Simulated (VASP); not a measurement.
# Timings for LiTa3O4: PBE and r²SCAN

The system is a crystal of composition LiTa3O4. A run at the r²SCAN level (8 atoms, 12×12×4 k mesh) finished in 26 min in VASP, with 1 MPI rank on an Intel Xeon (Emerald Rapids).

Cell: 8 atoms, space group P3m1, edges of 2.980, 2.980 and 12.720 Å, angles of 90°, 90° and 120°, 12.23 Å³ per atom. Single points with forces and stress, computed with VASP 6.6.1. Settings: a 12×12×4 k mesh; no spin polarisation.

| Method | Basis | Gap (eV) | Pressure (GPa) | Largest force (eV/Å) | Wall time | Hardware |
| --- | --- | --- | --- | --- | --- | --- |
| PBE | PAW (Li_sv, O, Ta_pv), 520 eV | none | – | 0.181 | 3.0 min | 1 MPI rank, Intel Xeon 6975P-C (Granite Rapids) |
| r²SCAN | PAW (Li_sv, O, Ta_pv), 830 eV | none | −3.4 | 0.221 | 26 min | 1 MPI rank, Intel Xeon (Emerald Rapids) |

No cost ratio is given, since the runs differ in hardware and settings. The time of r²SCAN includes a first step with PBE, which took 8.0 min.

Each step of the r²SCAN run was launched with `mpirun -np 1 vasp_std > vasp.out`.

Times are wall-clock times, each measured once on a host shared with other jobs, which makes it rough. Results belong to these settings; their convergence is not shown here.
